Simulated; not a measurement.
# The cost of calculations on BNH3Te

BNH3Te has 6 atoms, and is taken here with a charge of +1 and with spin multiplicity 1. A run at the CCSD(T)/def2-TZVPP level (154 basis functions) finished in 30 s, on 2 threads of an Arm Neoverse V1. Every run below took under a minute.

Neighbour distances: B–Te 2.04 Å, B–N 1.33 Å, Te–H 1.66 Å, N–H 1.02 Å. Single points, run with an electronic-structure code. Settings: def2-TZVPP (154 functions); core potential. Each one ran with 2 threads of an Arm Neoverse V1.
- PBE-D4: 1.4 s; energy −349.10545 hartree
- r²SCAN-D4: 2.6 s; energy −349.27271 hartree
- B3LYP-D4: 2.0 s; energy −349.31743 hartree
- PBE0-D4: 1.9 s; energy −349.12819 hartree, HOMO–LUMO gap 5.66 eV
- ωB97M-V: 6.5 s; energy −349.15035 hartree
- CCSD(T) (6 frozen orbitals): 30 s; energy −348.46043 hartree, correlation energy −0.76907 hartree

On like hardware and at like settings, r²SCAN-D4 took about 1.9 times as long as PBE-D4, ωB97M-V about 4.7 times and CCSD(T) about 21 times.

The CCSD(T) run was launched with `dft run in.yaml --threads 2 --pin off --events-out ev --progress --plain --max-ram 4352MiB`.

Times are wall-clock times, each measured once on a shared host, where other jobs can slow it. The times of the program are those of a development build of December 2026. Unless noted, its times include a search for a lower state from other starts. The results hold for the settings shown, and need not be converged.
